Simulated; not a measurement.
Co21: results and run times by method

The system is a slab of composition Co21. A run at the r²SCAN level (21 atoms, 6×6×1 k mesh) needed 3.3 min, on one NVIDIA H100 GPU and 2 threads of an AMD EPYC 7R13 (Zen 3). Every run below took under five minutes.

Cell: 21 atoms, edges of 6.627, 6.627 and 24.256 Å, angles of 90°, 90° and 120°. Single point with forces and populations, run with an electronic-structure code. Settings: plane waves to 500 eV with PAW (an earlier set); a 6×6×1 k mesh; spin-polarised. r²SCAN took 3.3 min on one NVIDIA H100 GPU and 2 threads of an AMD EPYC 7R13 (Zen 3). Result: no gap, largest force 0.377 eV/Å, net moment 37.96 μB.

Another structure of this composition: 21 atoms, edges of 6.176, 6.176 and 22.290 Å, angles of 90°, 90° and 120°. Single point with forces, populations and fields on a grid, run with an electronic-structure code. Settings: plane waves to 420 eV with PAW (an earlier set); a 6×6×1 k mesh; spin-polarised. PBE-D4 took 3.4 min on 8 threads of an Intel Xeon at 2.5 GHz (Skylake/Cascade Lake). Result: no gap, largest force 0.115 eV/Å, net moment 34.89 μB.

Times are wall-clock times, each measured once on a shared host, where other jobs can slow it. Other jobs may have used the GPU too. The times of the program are those of a development build of December 2026. With spin, its times can include a search for a lower state. Some runs may not have reached the lowest state. Results belong to these settings; their convergence is not shown here.
